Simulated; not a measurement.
# What r²SCAN and CCSD(T) cost for BSiH4SF

BSiH4SF (SMILES F[SiH2]BS) has 8 atoms, and is taken here as neutral and with spin multiplicity 1. A run at the CCSD(T)/def2-TZVP level (160 basis functions) took 37 s, on 2 threads of an Intel Xeon at 2.5 GHz (Skylake/Cascade Lake). Every run below took under a minute.

Neighbour distances include: Si–F 1.63 Å, B–S 1.76 Å, B–Si 1.96 Å, S–H 1.33 Å. Single points, run with an electronic-structure code. Hardware for each run: 2 threads of an Intel Xeon at 2.5 GHz (Skylake/Cascade Lake).

| Method | Basis | Energy (hartree) | Wall time | Notes |
| --- | --- | --- | --- | --- |
| r²SCAN-D4 | def2-SVP (84 functions) | −814.41628 | 2.1 s | no search from other starts |
| HF | STO-3G (32 functions) | −803.55184 | 0.32 s |  |

No ratio is drawn from the two times, since the runs differ in settings.

Another geometry was used too. Neighbour distances include: Si–F 1.63 Å, B–S 1.78 Å, B–Si 2.01 Å, S–H 1.35 Å. Single point, computed with an electronic-structure code. Settings: def2-TZVP (160 functions). CCSD(T) (12 frozen orbitals) took 37 s on 2 threads of an Intel Xeon at 2.5 GHz (Skylake/Cascade Lake). Result: energy −813.77618 hartree, correlation energy −0.70626 hartree.

The CCSD(T)/def2-TZVP run was launched with `dft run input.yaml --threads 2 --pin off --max-ram 4350MiB --events-out events.jsonl --progress --plain --runs-dir runs`.

Each time is the wall time of a single run on a shared host, where other jobs can slow it. The times of the program are those of a development build of December 2026. Unless noted, its times include a search for a lower state from other starts. Results belong to these settings; their convergence is not shown here.
